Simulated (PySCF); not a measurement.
# C6H11NO at 2 levels of theory: results, times and hardware

C6H11NO (SMILES C=CC(=O)N(C)CC) has 19 atoms, and is taken here as neutral and with spin multiplicity 1. A TDDFT calculation at the PBE0/def2-SVPD level (251 basis functions) took 45 s in PySCF, on 1 thread of an Arm Neoverse V2. Every run below took under a minute.

Neighbour distances: C–O 1.22 Å, C–N 1.36 to 1.45 Å, C–C 1.32 to 1.53 Å, C–H 1.08 to 1.09 Å. TDDFT calculations with polarisability, run with PySCF 2.14.0 (with in-house routines). Settings: def2-SVPD (251 functions); density fitting. Hardware for each run: 1 thread of an Arm Neoverse V2.
- KT2 (1 singlet): 48 s; lowest singlet excitation 4.01 eV, HOMO–LUMO gap 3.85 eV
- PBE0 (6 singlets and 2 triplets): 45 s; lowest singlet excitation 4.59 eV, HOMO–LUMO gap 5.99 eV

No ratio is drawn from the two times, since the runs differ in settings.

Each time is the wall time of a single run on a shared host, where other jobs can slow it. Results belong to these settings; their convergence is not shown here.
